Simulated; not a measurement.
# What PBE and CCSD(T) cost for Si2H3OF

Si2H3OF has 7 atoms, and is taken here as neutral and with spin multiplicity 1. A run at the CCSD(T)/def2-TZVPP level (188 basis functions) needed 53 s, on 2 threads of an Arm Neoverse V1.

Neighbour distances: Si–Si 2.36 Å, Si–F 1.60 Å, Si–O 1.52 Å, Si–H 1.48 to 1.49 Å. The geometry need not be a minimum. Single points, computed with an electronic-structure code. Settings: def2-TZVPP (188 functions). Each run used 2 threads of an Arm Neoverse V1.

| Method | Energy (hartree) | Correlation energy (hartree) | HOMO–LUMO gap (eV) | Wall time | Notes |
| --- | --- | --- | --- | --- | --- |
| PBE-D4 | −755.53761 | – | – | 1.9 s |  |
| r²SCAN-D4 | −755.87563 | – | – | 4.3 s |  |
| B3LYP-D4 | −756.05896 | – | – | 2.8 s |  |
| PBE0-D4 | −755.58474 | – | 5.27 | 2.7 s |  |
| ωB97M-V | −755.91449 | – | – | 9.5 s |  |
| CCSD(T) | −754.83564 | −0.77213 | – | 53 s | 12 frozen orbitals |

With matching settings and hardware, r²SCAN-D4 took about 2.3 times as long as PBE-D4, ωB97M-V about 5.1 times and CCSD(T) about 29 times.

The CCSD(T) run was launched with `dft run in.yaml --threads 2 --pin off --events-out ev --progress --plain --max-ram 4352MiB`.

Times are wall-clock times, each measured once on a host shared with other jobs, which makes it rough. The program was a development build of December 2026, and later builds may differ in speed. Unless noted, its times include a search for a lower state from other starts. Results belong to these settings; their convergence is not shown here.
